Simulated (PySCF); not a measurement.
# What HCTH407 and PBE0 cost for C7H4ClO2

C7H4ClO2 (SMILES O=C([O-])c1ccc(Cl)cc1) has 14 atoms, and is taken here with a charge of −1 and with spin multiplicity 1. A TDDFT calculation at the PBE0/def2-SVPD level (245 basis functions) needed 75 s in PySCF, on 1 thread of an Arm Neoverse N1.

Neighbour distances: C–Cl 1.75 Å, C–O 1.24 Å, C–C 1.38 to 1.57 Å, C–H 1.08 Å. TDDFT calculations with polarisability, computed with PySCF 2.14.0 (with in-house routines). Settings: density fitting. Each one ran with 1 thread of an Arm Neoverse N1.
- HCTH407 (6-31G*, 152 functions; 6 singlets and 2 triplets): 53 s; lowest singlet excitation 2.37 eV, HOMO–LUMO gap 2.35 eV
- PBE0 (def2-SVPD, 245 functions; 6 singlets and 2 triplets): 75 s; lowest singlet excitation 3.81 eV, HOMO–LUMO gap 5.00 eV
- ωB97X-D (ANO-RCC-VDZP, 164 functions; 3 singlets): 59 s; lowest singlet excitation 4.42 eV, HOMO–LUMO gap 8.66 eV

No ratio to HCTH407/6-31G* is drawn for PBE0/def2-SVPD or ωB97X-D/ANO-RCC-VDZP, since the runs differ in settings.

Times are wall-clock times, each measured once on a shared host, where other jobs can slow it. The results hold for the settings shown, and need not be converged.
